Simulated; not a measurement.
# C3H5BO at 3 levels of theory: results, times and hardware

C3H5BO (SMILES [BH2-]1C=CC=[O+]1) has 10 atoms, and is taken here as neutral and with spin multiplicity 1. A run at the CCSD(T)/def2-SVP level (95 basis functions) needed 7.8 s, on 2 threads of an AMD EPYC 7R43 (Zen 3). Every run below took under ten seconds.

Neighbour distances include: C–O 1.27 Å, B–O 1.55 Å, C–C 1.38 to 1.42 Å, B–C 1.57 Å. Single points, computed with an electronic-structure code. Each run used 2 threads of an AMD EPYC 7R43 (Zen 3).

| Method | Basis | Energy (hartree) | Correlation energy (hartree) | Wall time | Notes |
| --- | --- | --- | --- | --- | --- |
| MP2 | def2-TZVPP (225 functions) | −216.93384 | −0.81400 | 6.0 s | 5 frozen orbitals |
| CCSD(T) | def2-SVP (95 functions) | −216.60484 | −0.73128 | 7.8 s | 5 frozen orbitals |

No ratio is drawn from the two times, since the runs differ in settings.

Another geometry was used too. Neighbour distances include: C–O 1.26 Å, B–O 1.52 Å, C–C 1.37 to 1.41 Å, B–C 1.57 Å. Single point, computed with an electronic-structure code. Settings: def2-SVP (95 functions); no search from other starts. r²SCAN-D4 took 2.4 s on 2 threads of an AMD EPYC 7R43 (Zen 3). Result: energy −217.09572 hartree, HOMO–LUMO gap 4.35 eV.

The CCSD(T)/def2-SVP run was launched with `dft run input.yaml --threads 2 --pin off --max-ram 5220MiB --events-out events.jsonl --progress --plain --runs-dir runs`.

Each time is the wall time of a single run on a shared host, where other jobs can slow it. The times of the program are those of a development build of December 2026. Unless noted, its times include a search for a lower state from other starts. The results hold for the settings shown, and need not be converged.
